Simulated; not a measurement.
# TaAgS3 at 3 levels of theory: results, times and hardware

The system is a crystal of composition TaAgS3. A run at the HSE06 level (10 atoms, 4×4×2 k mesh) needed 86 s, on one NVIDIA H100 GPU and 2 threads of an AMD EPYC 7R13 (Zen 3). Every run below took under five minutes.

Cell: 10 atoms, space group Cmcm, edges of 7.269, 7.269 and 7.781 Å, angles of 90°, 90° and 153°, 18.63 Å³ per atom. Single points with forces and stress, computed with an electronic-structure code. Settings: no spin polarisation.

| Method | Basis | k mesh | Gap (eV) | Pressure (GPa) | Largest force (eV/Å) | Wall time | Hardware | Notes |
| --- | --- | --- | --- | --- | --- | --- | --- | --- |
| PBE | PAW, 420 eV | 8×8×4 | none | 1.2 | 0.101 | 52 s | 2 threads, AMD EPYC 7R13 (Zen 3) | also bands on a path and fields on a grid |
| r²SCAN | PAW, 500 eV | 6×6×4 | none | 0.0 | 0.007 | 36 s | 2 threads, Arm Neoverse V2 |  |
| HSE06 | PAW, 420 eV | 4×4×2 | 0.41 | −0.7 | 0.236 | 86 s | 1 × NVIDIA H100 + 2 threads, AMD EPYC 7R13 (Zen 3) | also bands on a path |

No ratio to PBE is drawn for r²SCAN or HSE06, since the runs differ in hardware and settings.

Starting cell: 10 atoms, space group Cmc2_1, edges of 7.230, 7.230 and 7.749 Å, angles of 90°, 90° and 153°, 18.39 Å³ per atom. Relaxations of cell and atoms, computed with an electronic-structure code. Settings: a 7×7×3 k mesh; no spin polarisation. Each run used 4 threads of an Arm Neoverse V2.

| Method | Basis | Relaxed volume (Å³/atom) | Gap (eV) | Wall time |
| --- | --- | --- | --- | --- |
| PBE | PAW (an earlier set), 420 eV | 18.88 | none | 63 s |
| r²SCAN | PAW (an earlier set), 500 eV | 18.63 | none | 2.2 min |

No cost ratio is given, since the runs differ in settings.

The r²SCAN (relaxation) run was launched with `dft run input.yaml --threads 4 --pin off --max-ram 10240MiB --backend cpu --events-out ev --progress --plain --runs-dir out`.

Each time is the wall time of a single run on a host shared with other jobs, which makes it rough. Other jobs may have used the GPU too. The times of the program are those of a development build of December 2026. Gaps are read on the k mesh, which can miss the band edges. Results belong to these settings; their convergence is not shown here.
